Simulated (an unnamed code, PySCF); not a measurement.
# How long does PBE0 take for C5H13B?

C5H13B (SMILES BCCC(C)C) has 19 atoms, and is taken here as neutral and with spin multiplicity 1. An NMR calculation at the PBE0/pcSseg-1 level (167 basis functions) took 18 s in PySCF, on 1 thread of an Arm Neoverse V2.

Neighbour distances: C–C 1.52 to 1.54 Å, B–C 1.58 Å, C–H 1.09 to 1.10 Å, B–H 1.17 Å. Single points, run with the unnamed code. Each run used 4 threads of an Arm Neoverse V1.

| Method | Basis | Energy (hartree) | Notes |
| --- | --- | --- | --- |
| r²SCAN-D4 | def2-SVP (149 functions) | −222.87384 | no search from other starts |
| HF | STO-3G (43 functions) | −218.97992 |  |

Another geometry was used too. Neighbour distances: C–C 1.53 Å, B–C 1.57 Å, C–H 1.09 to 1.10 Å, B–H 1.17 Å. NMR calculation with field gradients, run with PySCF 2.14.0 (with in-house routines). Settings: pcSseg-1 (167 functions); density fitting. PBE0 took 18 s on 1 thread of an Arm Neoverse V2. Result: mean C shielding 154.6 ppm, mean H shielding 29.42 ppm, HOMO–LUMO gap 7.17 eV.

The r²SCAN-D4/def2-SVP run was launched with `dft run input.yaml --threads 4 --pin off --max-ram 7830MiB --events-out events.jsonl --progress --plain --runs-dir runs`.

Times are wall-clock times, each measured once on a host shared with other jobs, which makes it rough. The unnamed code was a development build of December 2026. Results belong to these settings; their convergence is not shown here.
